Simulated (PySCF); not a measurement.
# C2H5OP at 5 levels of theory: results, times and hardware

C2H5OP (SMILES O=[PH]1CC1) has 9 atoms, and is taken here as neutral and with spin multiplicity 1. A run at the PBE0/def2-SVP level (85 basis functions) took 56 s in PySCF, on 1 thread of an Intel Xeon at 2.5 GHz (Skylake/Cascade Lake). Every run below took under five minutes.

Neighbour distances include: P–O 1.46 Å, C–P 1.80 Å, C–C 1.56 Å, P–H 1.38 Å. Single points with forces, run with PySCF 2.14.0. Each one ran with 1 thread of an Intel Xeon at 2.5 GHz (Skylake/Cascade Lake).

| Method | Basis | Energy (hartree) | HOMO–LUMO gap (eV) | Dipole (D) | Wall time | Notes |
| --- | --- | --- | --- | --- | --- | --- |
| SVWN5 | def2-TZVP (160 functions) | −493.32276 | 5.66 | 3.79 | 2.4 min |  |
| HF | def2-SVP (85 functions) | −493.97096 | 14.94 | 4.28 | 15 s |  |
| B3LYP | 6-31G* (74 functions) | −495.75325 | 7.84 | 3.82 | 51 s | Cartesian functions |
| PBE0 | def2-SVP (85 functions) | −495.22624 | 8.41 | 3.70 | 56 s |  |
| ωB97X | def2-SVP (85 functions) | −495.48453 | 12.95 | 3.75 | 75 s |  |

On like hardware and at like settings, PBE0/def2-SVP took about 3.6 times as long as HF/def2-SVP. No ratio to HF/def2-SVP is drawn for B3LYP/6-31G*, since the runs differ in settings.

The PBE0/def2-SVP run was launched with `OMP_NUM_THREADS=1 python input.py`.

Times are wall-clock times, each measured once on a shared host, where other jobs can slow it. The results hold for the settings shown, and need not be converged.
